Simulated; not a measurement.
# How long does r²SCAN take for HgIn2Te4?

The system is a crystal of composition HgIn2Te4. A relaxation of cell and atoms at the r²SCAN+rVV10 level (7 atoms, 6×6×6 k mesh) needed 3.4 min, on 2 threads of an AMD EPYC 7R13 (Zen 3).

Starting cell: 7 atoms, space group I-42m, edges of 7.645 Å, angles of 132.3°, 132.3° and 69.7°, 34.22 Å³ per atom. Relaxation of cell and atoms, run with an electronic-structure code. Settings: plane waves to 500 eV with PAW; a 6×6×6 k mesh; no spin polarisation. r²SCAN+rVV10 took 3.4 min on 2 threads of an AMD EPYC 7R13 (Zen 3). Result: relaxed volume 34.95 Å³/atom, gap 0.86 eV.

Starting cell: 7 atoms, space group I-42m, edges of 7.843 Å, angles of 132.9°, 132.9° and 68.8°, 36.30 Å³ per atom. Relaxation of cell and atoms, computed with an electronic-structure code. Further output: fields on a grid. Settings: plane waves to 420 eV with PAW; a 6×6×6 k mesh; no spin polarisation. PBEsol took 1.9 min on 2 threads of an AMD EPYC 7R13 (Zen 3). Result: relaxed volume 34.22 Å³/atom, gap 0.40 eV.

The r²SCAN+rVV10 run was launched with `dft run input.yaml --threads 2 --pin off --max-ram 20275MiB --backend cpu --events-out ev --progress --plain --runs-dir out`.

Each time is the wall time of a single run on a shared host, where other jobs can slow it. The program was a development build of December 2026, and later builds may differ in speed. Gaps are read on the k mesh, which can miss the band edges. The results hold for the settings shown, and need not be converged.
